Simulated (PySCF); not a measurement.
# Timings for C4H7F3P2S: PBE0 and B3LYP

C4H7F3P2S (SMILES FC(F)=C(F)[PH](=S)CCP) has 17 atoms, and is taken here as neutral and with spin multiplicity 1. An NMR calculation at the B3LYP/pcSseg-1 level (226 basis functions) finished in 51 s in PySCF, on 1 thread of an Arm Neoverse V2.

Neighbour distances include: P–S 1.94 Å, C–P 1.83 to 1.87 Å, C–F 1.30 to 1.34 Å, C–C 1.34 to 1.52 Å. NMR calculations, run with PySCF 2.14.0 (with in-house routines). Settings: pcSseg-1 (226 functions); density fitting. Each one ran with 1 thread of an Arm Neoverse V2.
- B3LYP: 51 s; mean C shielding 91.5 ppm, mean H shielding 28.36 ppm, HOMO–LUMO gap 5.60 eV
- PBE0 (also field gradients): 54 s; mean C shielding 98.4 ppm, mean H shielding 28.22 ppm, HOMO–LUMO gap 6.07 eV

No ratio is drawn from the two times, since the runs differ in settings.

Times are wall-clock times, each measured once on a shared host, where other jobs can slow it. Results belong to these settings; their convergence is not shown here.
